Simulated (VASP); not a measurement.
# KCuF at 2 levels of theory: results, times and hardware

The system is a crystal of composition KCuF. A run at the r²SCAN level (6 atoms, 10×10×4 k mesh) needed 41 min in VASP, with 1 MPI rank on an Intel Xeon (Emerald Rapids).

Cell: 6 atoms, space group P6_3/mmc, edges of 4.024, 4.024 and 8.978 Å, angles of 90°, 90° and 60°, 20.98 Å³ per atom. Single point with forces and stress, run with VASP 6.6.1. Settings: plane waves to 660 eV with PAW (Cu, F, K_sv); a 10×10×4 k mesh; no spin polarisation. r²SCAN took 41 min with 1 MPI rank on an Intel Xeon (Emerald Rapids). Result: no gap, pressure −0.9 GPa.

The time of r²SCAN includes a first step with PBE, which took 14 min.

Another cell: 6 atoms, space group P6_3/mmc, edges of 3.984, 3.984 and 8.888 Å, angles of 90°, 90° and 60°, 20.36 Å³ per atom. Single point with forces and stress, computed with VASP 6.6.1. Settings: plane waves to 600 eV with PAW (Cu, F, K_sv); a 10×10×4 k mesh; no spin polarisation. PBE took 6.2 min with 1 MPI rank on an AMD EPYC (Zen 5). Result: no gap, pressure 1.8 GPa.

Each step of the r²SCAN run was launched with `mpirun -np 1 vasp_std > vasp.out`.

Each time is the wall time of a single run on a host shared with other jobs, which makes it rough. The results hold for the settings shown, and need not be converged.
